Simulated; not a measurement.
The cost of calculations on C3H9NO2Si

C3H9NO2Si (SMILES N[SiH]1OCCCO1) has 16 atoms, and is taken here as neutral and with spin multiplicity 1. A run at the CCSD(T)/def2-SVP level (147 basis functions) needed 41 s, on 4 threads of an Arm Neoverse V1.

Neighbour distances include: Si–O 1.67 Å, Si–N 1.73 Å, C–O 1.42 Å, C–C 1.53 Å. Single points, run with an electronic-structure code. Each one ran with 4 threads of an Arm Neoverse V1.

Method   Basis                       Energy (hartree)  Correlation energy (hartree)  Wall time  Notes
MP2      def2-TZVPP (354 functions)  −613.52922        −1.30717                      11 s       11 frozen orbitals
CCSD(T)  def2-SVP (147 functions)    −612.85971        −1.13444                      41 s       11 frozen orbitals

No cost ratio is given, since the runs differ in settings.

Another geometry was used too. Neighbour distances include: Si–O 1.63 Å, Si–N 1.72 Å, C–O 1.40 Å, C–C 1.52 Å. Single point, computed with an electronic-structure code. Settings: def2-SVP (147 functions); no search from other starts. r²SCAN-D4 took 2.5 s on 4 threads of an Arm Neoverse V1. Result: energy −613.98807 hartree.

The CCSD(T)/def2-SVP run was launched with:
    dft run input.yaml --threads 4 --pin off --max-ram 7830MiB --events-out events.jsonl --progress --plain --runs-dir runs

Each time is the wall time of a single run on a shared host, where other jobs can slow it. The times of the program are those of a development build of December 2026. Unless noted, its times include a search for a lower state from other starts. The results hold for the settings shown, and need not be converged.
